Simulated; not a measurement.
# The cost of calculations on LaTaN2O

The system is a crystal of composition LaTaN2O. A run at the HSE06 level (10 atoms, 4×4×4 k mesh) needed 3.4 min, on 4 threads of an Arm Neoverse V1. Every run below took under five minutes.

Cell: 10 atoms, space group Fmmm, edges of 5.636, 5.636 and 5.721 Å, angles of 119°, 119° and 90.9°, 13.13 Å³ per atom. Single points with forces, stress and bands on a path, run with an electronic-structure code. Settings: no spin polarisation. Each run used 4 threads of an Arm Neoverse V1.

| Method | Basis | k mesh | Gap (eV) | Pressure (GPa) | Largest force (eV/Å) | Wall time | Notes |
| --- | --- | --- | --- | --- | --- | --- | --- |
| PBE | PAW, 420 eV | 6×6×6 | 0.68 | 3.1 | 0.132 | 13 s |  |
| r²SCAN | PAW, 500 eV | 6×6×6 | 1.00 | 0.0 | 0.001 | 20 s |  |
| HF | PAW, 420 eV | 4×4×4 | 7.98 | 5.2 | 0.499 | 3.9 min |  |
| HSE06 | PAW, 420 eV | 4×4×4 | 1.63 | −2.0 | 0.014 | 3.4 min | also fields on a grid |
| PBE0 | PAW, 420 eV | 4×4×4 | 2.33 | −1.8 | 0.015 | 3.4 min |  |

At the same numerical settings on the same kind of machine, PBE0 took about 0.89 times as long as HF. A ratio under one can come from fewer iterations or a quieter host. No ratio to HF is drawn for HSE06, since the runs differ in settings.

Starting cell: 10 atoms, space group C2/m, edges of 5.689, 5.689 and 5.754 Å, angles of 119°, 119° and 90.7°, 13.48 Å³ per atom. Relaxations of cell and atoms, computed with an electronic-structure code. Further output: fields on a grid. Settings: a 6×6×6 k mesh; no spin polarisation.

| Method | Basis | Relaxed volume (Å³/atom) | Gap (eV) | Wall time | Hardware |
| --- | --- | --- | --- | --- | --- |
| PBE | PAW, 420 eV | 13.30 | 0.70 | 36 s | 8 threads, Intel Xeon Platinum 8488C (Sapphire Rapids) |
| r²SCAN | PAW, 500 eV | 13.13 | 1.00 | 59 s | 8 threads, Arm Neoverse V2 |

No ratio is drawn from the two times, since the runs differ in hardware and settings.

The HSE06 run was launched with `dft run input.yaml --threads 4 --pin off --max-ram 7372MiB --backend cpu --events-out ev --progress --plain --runs-dir out`.

Each time is the wall time of a single run on a host shared with other jobs, which makes it rough. The program was a development build of December 2026, and later builds may differ in speed. Gaps are read on the k mesh, which can miss the band edges. Results belong to these settings; their convergence is not shown here.
